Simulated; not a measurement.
# What PBE and CCSD(T) cost for C2H9NSi

C2H9NSi has 13 atoms, and is taken here as neutral and with spin multiplicity 1. A run at the CCSD(T)/def2-TZVPP level (261 basis functions) took 2.3 min, on 4 threads of an Arm Neoverse V1.

Neighbour distances include: Si–N 1.71 Å, Si–C 2.22 to 2.31 Å, C–C 1.38 Å, Si–H 1.49 to 1.62 Å. The geometry comes from a search for a transition state. Single points, run with an electronic-structure code. Each one ran with 4 threads of an Arm Neoverse V1.

| Method | Basis | Energy (hartree) | Correlation energy (hartree) | HOMO–LUMO gap (eV) | Wall time | Notes |
| --- | --- | --- | --- | --- | --- | --- |
| BLYP-D4 | def2-TZVPP (261 functions) | −425.78770 | – | – | 1.9 s |  |
| PBE-D4 | def2-TZVPP (261 functions) | −425.51792 | – | – | 1.9 s |  |
| B97M-V | def2-TZVPP (261 functions) | −425.76499 | – | – | 8.5 s |  |
| r²SCAN-D4 | def2-TZVPP (261 functions) | −425.73773 | – | – | 4.0 s |  |
| HF | STO-3G (33 functions) | −419.14345 | – | – | 0.10 s |  |
| B3LYP-D4 | def2-TZVPP (261 functions) | −425.88847 | – | – | 2.6 s |  |
| PBE0-D4 | def2-TZVPP (261 functions) | −425.56110 | – | 5.18 | 2.9 s |  |
| ωB97M-V | def2-TZVPP (261 functions) | −425.73834 | – | – | 8.5 s |  |
| B2PLYP | def2-TZVPP (261 functions) | −425.59341 | – | – | 6.0 s | 8 frozen orbitals |
| MP2 | def2-QZVPP (511 functions) | −425.09082 | −0.76583 | – | 25 s | 8 frozen orbitals |
| RPA@PBE | def2-TZVPP (261 functions) | −425.49296 | −1.23773 | – | 5.5 s | 8 frozen orbitals |
| CCSD(T) | def2-TZVPP (261 functions) | −425.10682 | −0.79811 | – | 2.3 min | 8 frozen orbitals |

On like hardware and at like settings, B2PLYP/def2-TZVPP took about 3.1 times as long as PBE-D4/def2-TZVPP, RPA@PBE/def2-TZVPP about 2.8 times and CCSD(T)/def2-TZVPP about 71 times. No ratio to PBE-D4/def2-TZVPP is drawn for MP2/def2-QZVPP, since the runs differ in settings.

The CCSD(T)/def2-TZVPP run was launched with `dft run in.yaml --threads 4 --pin off --events-out ev --progress --plain --max-ram 9574MiB`.

Each time is the wall time of a single run on a shared host, where other jobs can slow it. The program was a development build of December 2026, and later builds may differ in speed. Unless noted, its times include a search for a lower state from other starts. Results belong to these settings; their convergence is not shown here.
